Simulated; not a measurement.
Au3Si4: results and run times by method

Au3Si4 has 7 atoms, and is taken here with a charge of −1 and with spin multiplicity 1. A run at the RPA@PBE/def2-TZVPD level (301 basis functions) took 25 s, on 4 threads of an Arm Neoverse V1, building on an earlier run. Every run below took under a minute.

Neighbour distances: Au–Au 2.77 Å, Au–Si 2.36 to 2.52 Å, Si–Si 2.27 to 2.46 Å. Single points, run with an electronic-structure code. Settings: def2-TZVPD (301 functions); no search from other starts; core potential; started from an earlier run. Each one ran with 4 threads of an Arm Neoverse V1.

Method        Energy (hartree)  Correlation energy (hartree)  HOMO–LUMO gap (eV)  Wall time  Notes
PBE-D4        −1564.97483       –                             1.20                11 s       also forces
r²SCAN-D4     −1565.46644       –                             1.35                21 s
CAM-B3LYP-D4  −1565.20744       –                             3.99                21 s
PBE0-D4       −1564.89186       –                             2.34                19 s
ωB97M-V       −1565.00137       –                             5.30                43 s
B2PLYP        −1564.31695       –                             –                   28 s       20 frozen orbitals
MP2           −1562.04905       −1.92289                      –                   18 s       20 frozen orbitals
RPA@PBE       −1562.53526       −2.54030                      –                   25 s       20 frozen orbitals

No ratio to PBE-D4 is drawn for the higher levels, since the runs differ in settings.

The RPA@PBE run was launched with:
    dft run in.yaml --threads 4 --pin off --events-out ev --progress --plain --max-ram 4787MiB

Each time is the wall time of a single run on a host shared with other jobs, which makes it rough. The program was a development build of December 2026, and later builds may differ in speed. The results hold for the settings shown, and need not be converged.
